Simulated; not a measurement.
# CH8FNSi2: results and run times by method

CH8FNSi2 (SMILES CN([SiH3])[SiH2]F) has 13 atoms, and is taken here as neutral and with spin multiplicity 3, which need not be its ground state. A run at the ωB97/aug-cc-pVDZ level (195 basis functions) needed 70 s, on 4 threads of an Arm Neoverse V2.

Neighbour distances include: Si–F 1.60 Å, Si–N 1.70 to 1.73 Å, C–N 1.46 Å, Si–H 1.48 to 1.49 Å. Single point with forces, run with an electronic-structure code. Settings: aug-cc-pVDZ (195 functions); unrestricted. ωB97 took 70 s on 4 threads of an Arm Neoverse V2. Result: energy −776.29958 hartree, dipole 3.57 D.

Another geometry was used too. Neighbour distances include: Si–F 1.61 Å, Si–N 1.72 to 1.74 Å, C–N 1.45 Å, Si–H 1.45 to 1.47 Å. Single point, computed with an electronic-structure code. Settings: def2-SVP (118 functions); unrestricted; no search from other starts. r²SCAN-D4 took 6.6 s on 2 threads of an Intel Xeon at 2.7 GHz. Result: energy −775.88539 hartree.

The ωB97/aug-cc-pVDZ run was launched with `dft run in.yaml --threads 4 --pin off --events-out ev --progress --plain --max-ram 10444MiB`.

Each time is the wall time of a single run on a shared host, where other jobs can slow it. The times of the program are those of a development build of December 2026. Unless noted, its times include a search for a lower state from other starts. Results belong to these settings; their convergence is not shown here.
